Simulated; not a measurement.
# The cost of calculations on C5H15NO3S

C5H15NO3S (SMILES CS(=O)(=O)[O-].C[N+](C)(C)C) has 25 atoms, and is taken here as neutral and with spin multiplicity 1. A run at the RPA@PBE/def2-SVP level (219 basis functions) finished in 17 s, on 4 threads of an Arm Neoverse N1, building on an earlier run.

Neighbour distances: S–O 1.51 Å, C–S 1.81 Å, C–N 1.50 to 1.51 Å, C–H 1.11 to 1.12 Å. No bond of normal length joins CH3O3S and C4H12N, which come within 1.96 Å. Single points, run with an electronic-structure code. Settings: no search from other starts. Each run used 4 threads of an Arm Neoverse N1.

| Method | Basis | Energy (hartree) | Correlation energy (hartree) | HOMO–LUMO gap (eV) | Wall time | Notes |
| --- | --- | --- | --- | --- | --- | --- |
| PBE-D4 | def2-SVP (219 functions) | −876.88362 | – | 3.72 | 6.5 s | started from an earlier run |
| r²SCAN-D4 | def2-TZVP (406 functions) | −878.07777 | – | 4.69 | 23 s | started from an earlier run |
| HF | STO-3G (69 functions) | −863.70485 | – | 16.15 | 0.85 s |  |
| HSE06-D4 | def2-TZVP (406 functions) | −877.65154 | – | 5.47 | 27 s | started from an earlier run |
| PBE0-D4 | def2-SVP (219 functions) | −876.94461 | – | 6.33 | 11 s | started from an earlier run |
| B2PLYP | def2-TZVP (406 functions) | −877.83331 | – | – | 49 s | 14 frozen orbitals; started from an earlier run |
| MP2 | def2-SVP (219 functions) | −875.64276 | −1.62009 | – | 9.5 s | 14 frozen orbitals; started from an earlier run |
| RPA@PBE | def2-SVP (219 functions) | −876.49350 | −2.57623 | – | 17 s | 14 frozen orbitals; started from an earlier run |

No ratio to PBE-D4/def2-SVP is drawn for the higher levels, because of different settings or a start from an earlier run.

The RPA@PBE/def2-SVP run was launched with `dft run in.yaml --threads 4 --pin off --events-out ev --progress --plain --max-ram 6963MiB`.

Times are wall-clock times, each measured once on a shared host, where other jobs can slow it. The times of the program are those of a development build of December 2026. The results hold for the settings shown, and need not be converged.
